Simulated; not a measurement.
SnH4O: results and run times by method

SnH4O has 6 atoms, and is taken here as neutral and with spin multiplicity 1. A run at the CCSD(T)/def2-TZVPP level (137 basis functions) took 7.5 s, on 2 threads of an Intel Xeon 6975P-C (Granite Rapids). Every run below took under ten seconds.

Neighbour distances: Sn–O 1.98 Å, Sn–H 1.80 Å, O–H 0.96 Å, H–H 0.75 Å. No bond of normal length joins SnH2O and H2, which come within 2.57 Å. Single points, run with an electronic-structure code. Settings: core potential. Hardware for each run: 2 threads of an Intel Xeon 6975P-C (Granite Rapids).

Method     Basis                       Energy (hartree)  Correlation energy (hartree)  HOMO–LUMO gap (eV)  Wall time  Notes
BLYP-D4    def2-TZVPP (137 functions)  −291.88796        –                             –                   1.1 s
PBE-D4     def2-TZVPP (137 functions)  −291.85759        –                             –                   0.85 s
B97M-V     def2-TZVPP (137 functions)  −291.91860        –                             –                   4.5 s
r²SCAN-D4  def2-TZVPP (137 functions)  −291.98279        –                             –                   1.6 s
B3LYP-D4   def2-TZVPP (137 functions)  −292.03250        –                             –                   1.3 s
PBE0-D4    def2-TZVPP (137 functions)  −291.86212        –                             4.74                0.95 s
ωB97M-V    def2-TZVPP (137 functions)  −291.85614        –                             –                   3.6 s
B2PLYP     def2-TZVPP (137 functions)  −291.68236        –                             –                   2.1 s      5 frozen orbitals
MP2        def2-QZVPP (259 functions)  −291.38294        −0.82788                      –                   4.4 s      5 frozen orbitals
RPA@PBE    def2-TZVPP (137 functions)  −291.41300        −0.90151                      –                   2.2 s      5 frozen orbitals
CCSD(T)    def2-TZVPP (137 functions)  −291.16805        −0.61959                      –                   7.5 s      5 frozen orbitals

At the same numerical settings on the same kind of machine, B2PLYP/def2-TZVPP took about 2.0 times as long as BLYP-D4/def2-TZVPP, RPA@PBE/def2-TZVPP about 2.1 times and CCSD(T)/def2-TZVPP about 7.2 times. No ratio to BLYP-D4/def2-TZVPP is drawn for PBE0-D4/def2-TZVPP or MP2/def2-QZVPP, because of different settings or a very short run.

The CCSD(T)/def2-TZVPP run was launched with:
    dft run in.yaml --threads 2 --pin off --events-out ev --progress --plain --max-ram 4352MiB

Times are wall-clock times, each measured once on a shared host, where other jobs can slow it. The times of the program are those of a development build of December 2026. Unless noted, its times include a search for a lower state from other starts. The results hold for the settings shown, and need not be converged.
